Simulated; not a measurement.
# BeHfSi: results and run times by method

The system is a crystal of composition BeHfSi. A relaxation of cell and atoms at the r²SCAN level (6 atoms, 12×12×6 k mesh) needed 3.5 min, on 1 thread of an Arm Neoverse N1.

Starting cell: 6 atoms, space group P6_3/mmc, edges of 3.693, 3.693 and 7.105 Å, angles of 90°, 90° and 120°, 13.99 Å³ per atom. Relaxations of cell and atoms, computed with an electronic-structure code. Settings: no spin polarisation.
- PBE (plane waves to 420 eV with PAW; 12×12×6 mesh): 94 s on 1 thread of an Arm Neoverse V1; relaxed volume 14.16 Å³/atom, no gap
- PBEsol (plane waves to 420 eV with PAW; 10×10×5 mesh): 17 s on 2 threads of an Arm Neoverse V2; relaxed volume 13.80 Å³/atom, no gap
- r²SCAN (plane waves to 500 eV with PAW; 12×12×6 mesh): 3.5 min on 1 thread of an Arm Neoverse N1; relaxed volume 14.01 Å³/atom, no gap

No ratio to PBE is drawn for r²SCAN, since the runs differ in hardware and settings.

The r²SCAN run was launched with `dft run input.yaml --threads 1 --pin off --max-ram 2560MiB --backend cpu --events-out ev --progress --plain --runs-dir out`.

Each time is the wall time of a single run on a host shared with other jobs, which makes it rough. The times of the program are those of a development build of December 2026. Results belong to these settings; their convergence is not shown here.
